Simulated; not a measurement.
# What PBE and HSE06 cost for AgSi12N16

The system is a supercell of composition AgSi12N16. A run at the HSE06 level (29 atoms, 1×1×1 shifted k mesh) finished in 16 s, on 8 threads of an Intel Xeon 6975P-C (Granite Rapids), building on an earlier run.

Cell: 29 atoms, edges of 7.663, 7.663 and 5.852 Å, angles of 90°, 90° and 120°, 10.26 Å³ per atom. Single points with forces, computed with an electronic-structure code. Settings: a 1×1×1 shifted k mesh; spin-polarised; total moment held. Each one ran with 8 threads of an Intel Xeon 6975P-C (Granite Rapids).

| Method | Basis | Gap (eV) | Largest force (eV/Å) | Net moment (μB) | Wall time | Notes |
| --- | --- | --- | --- | --- | --- | --- |
| PBE | PAW (an earlier set), 550 eV | 0.36 | 0.027 | 1.00 | 2.0 s |  |
| r²SCAN | PAW (an earlier set), 500 eV | 0.62 | 0.152 | 1.00 | 3.9 s |  |
| HSE06 | PAW (an earlier set), 420 eV | 1.21 | 0.182 | 1.00 | 16 s | started from an earlier run; also populations, field gradients and analysis of states |

No ratio to PBE is drawn for r²SCAN or HSE06, since the runs differ in settings. At one k point in this cell, the results of HSE06 may be off.

The HSE06 run was launched with `dft run input.yaml --threads 8 --pin off --max-ram 18841MiB --backend cpu --events-out ev --progress --plain --runs-dir out`.

Each time is the wall time of a single run on a shared host, where other jobs can slow it. The times of the program are those of a development build of December 2026. With spin, its times can include a search for a lower state. Gaps lie between the cell's highest filled and lowest empty level on the k mesh. The 1×1×1 mesh is coarse, and a denser one would cost more. The results hold for the settings shown, and need not be converged.
